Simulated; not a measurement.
# Timings for C7H10MnO4P: PBE, MP2 and more

C7H10MnO4P has 23 atoms, and is taken here as neutral and with spin multiplicity 1. A run at the MP2/def2-SVP level (253 basis functions) took 14 s, on 6 threads of an Intel Xeon at 2.7 GHz, building on an earlier run. Every run below took under a minute.

Neighbour distances include: Mn–P 2.27 Å, Mn–C 1.81 to 1.82 Å, C–P 1.84 to 1.85 Å, C–O 1.16 Å. Single points, run with an electronic-structure code. Settings: no search from other starts. Hardware for each run: 6 threads of an Intel Xeon at 2.7 GHz.

| Method | Basis | Energy (hartree) | Correlation energy (hartree) | HOMO–LUMO gap (eV) | Dipole (D) | Wall time | Notes |
| --- | --- | --- | --- | --- | --- | --- | --- |
| PBE-D4 | def2-TZVP (483 functions) | −2065.41298 | – | 3.89 | 5.14 | 10 s | started from an earlier run; also forces |
| r²SCAN-D4 | def2-TZVP (483 functions) | −2066.06956 | – | 4.27 | – | 13 s | started from an earlier run |
| HF | STO-3G (92 functions) | −2037.21553 | – | 8.03 | – | 2.2 s |  |
| BHLYP-D4 | def2-TZVP (483 functions) | −2065.93107 | – | 8.55 | – | 23 s | started from an earlier run |
| PBE0-D4 | def2-TZVP (483 functions) | −2065.37821 | – | 6.13 | – | 20 s | started from an earlier run |
| r²SCAN0-D4 | def2-TZVP (483 functions) | −2065.86942 | – | 6.43 | – | 24 s | started from an earlier run |
| MP2 | def2-SVP (253 functions) | −2062.44193 | −2.44810 | – | – | 14 s | 21 frozen orbitals; started from an earlier run |

No ratio to PBE-D4/def2-TZVP is drawn for the higher levels, since the runs differ in settings.

The MP2/def2-SVP run was launched with `dft run in.yaml --threads 6 --pin off --events-out ev --progress --plain --max-ram 7833MiB`.

Each time is the wall time of a single run on a host shared with other jobs, which makes it rough. The times of the program are those of a development build of December 2026. Results belong to these settings; their convergence is not shown here.
